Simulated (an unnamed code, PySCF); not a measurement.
# How long does PBE0 take for C3H11BO?

C3H11BO (SMILES [BH3-][O+](C)CC) has 16 atoms, and is taken here as neutral and with spin multiplicity 1. A TDDFT calculation at the PBE0/def2-SVPD level (191 basis functions) needed 18 s in PySCF, on 1 thread of an Intel Xeon Platinum 8375C (Ice Lake).

Neighbour distances include: C–O 1.41 to 1.42 Å, B–O 1.66 Å, C–C 1.52 Å, C–H 1.09 to 1.10 Å. Single points, run with the unnamed code. Each one ran with 2 threads of an Arm Neoverse V2.

| Method | Basis | Energy (hartree) | HOMO–LUMO gap (eV) | Notes |
| --- | --- | --- | --- | --- |
| r²SCAN-D4 | def2-SVP (125 functions) | −220.66889 | 7.55 | no search from other starts |
| HF | STO-3G (36 functions) | −216.84266 | – |  |

Neighbour distances include: C–O 1.41 to 1.42 Å, B–O 1.66 Å, C–C 1.52 Å, C–H 1.09 to 1.10 Å. TDDFT calculation with polarisability, computed with PySCF 2.14.0 (with in-house routines). Settings: def2-SVPD (191 functions); density fitting. PBE0 (6 singlets and 2 triplets) took 18 s on 1 thread of an Intel Xeon Platinum 8375C (Ice Lake). Result: lowest singlet excitation 7.34 eV, HOMO–LUMO gap 8.28 eV.

The r²SCAN-D4/def2-SVP run was launched with `dft run input.yaml --threads 2 --pin off --max-ram 5220MiB --events-out events.jsonl --progress --plain --runs-dir runs`.

Times are wall-clock times, each measured once on a host shared with other jobs, which makes it rough. Results belong to these settings; their convergence is not shown here.
